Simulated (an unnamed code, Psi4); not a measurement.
# The cost of calculations on CH4Zn

CH4Zn has 6 atoms, and is taken here with a charge of −1 and with spin multiplicity 2. A run at the PBE0/def2-TZVPD level (124 basis functions) needed 11 s in the unnamed code, on 2 threads of an Arm Neoverse N1.

Neighbour distances: Zn–C 2.01 Å, Zn–H 1.54 Å, C–H 1.09 Å. Single point, run with Psi4 1.11. Settings: 3-21G (46 functions); unrestricted; CCSD (10 frozen orbitals). Result: energy −1809.34646 hartree, correlation energy −0.31301 hartree.

The highest filled level lies above zero in at least one run, where the extra charge is then held only by the finite basis.

Another geometry was used too. Neighbour distances: Zn–C 1.94 Å, Zn–H 1.55 Å, C–H 1.10 Å. Single point, run with the unnamed code. Settings: def2-TZVPD (124 functions); unrestricted; no search from other starts. PBE0 took 11 s on 2 threads of an Arm Neoverse N1. Result: energy −1819.57816 hartree.

The PBE0/def2-TZVPD run was launched with `dft run input.yaml --threads 2 --pin off --max-ram 5220MiB --events-out events.jsonl --progress --plain --runs-dir runs`.

Each time is the wall time of a single run on a shared host, where other jobs can slow it. The unnamed code was a development build of December 2026, and later builds may differ in speed. Results belong to these settings; their convergence is not shown here.
